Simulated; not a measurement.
# C12H22N2O4V: results and run times by method

C12H22N2O4V has 41 atoms, and is taken here as neutral and with spin multiplicity 4, which need not be its ground state. A run at the RPA@PBE/def2-SVP level (393 basis functions) finished in 21 s, on one NVIDIA H100 GPU and 2 threads of an AMD EPYC 7R13 (Zen 3), building on an earlier run. Every run below took under a minute.

Neighbour distances include: V–O 1.98 to 2.00 Å, V–N 2.21 Å, C–O 1.29 Å, C–N 1.47 Å. Single points, run with an electronic-structure code. Settings: unrestricted; no search from other starts. Each one ran with one NVIDIA H100 GPU and 2 threads of an AMD EPYC 7R13 (Zen 3).

| Method | Basis | Energy (hartree) | Correlation energy (hartree) | Wall time | Notes |
| --- | --- | --- | --- | --- | --- |
| PBE-D4 | def2-SVP (393 functions) | −1823.12613 | – | 17 s | started from an earlier run |
| r²SCAN-D4 | def2-TZVP (735 functions) | −1824.98389 | – | 18 s | density fitting; started from an earlier run |
| HF | 6-31G (233 functions) | −1818.24155 | – | 13 s |  |
| B3LYP-D4 | 6-31G (233 functions) | −1824.90071 | – | 17 s |  |
| PBE0-D4 | def2-SVP (393 functions) | −1823.19332 | – | 19 s | started from an earlier run |
| PBE-QIDH | def2-TZVP (735 functions) | −1823.93438 | – | 40 s | 23 frozen orbitals; density fitting; started from an earlier run; also forces |
| MP2 | def2-SVP (393 functions) | −1820.86907 | −2.96565 | 18 s | 23 frozen orbitals; started from an earlier run |
| RPA@PBE | def2-SVP (393 functions) | −1822.42272 | −4.80380 | 21 s | 23 frozen orbitals; started from an earlier run |

No ratio to PBE-D4/def2-SVP is drawn for the higher levels, because of different settings or a start from an earlier run.

The RPA@PBE/def2-SVP run was launched with `dft run in.yaml --threads 2 --pin off --events-out ev --progress --plain --max-ram 32768MiB --backend cuda --devices 0, --max-vram 18GiB`.

Each time is the wall time of a single run on a shared host, where other jobs can slow it. Other jobs may have used the GPU too. The program was a development build of December 2026, and later builds may differ in speed. The results hold for the settings shown, and need not be converged.
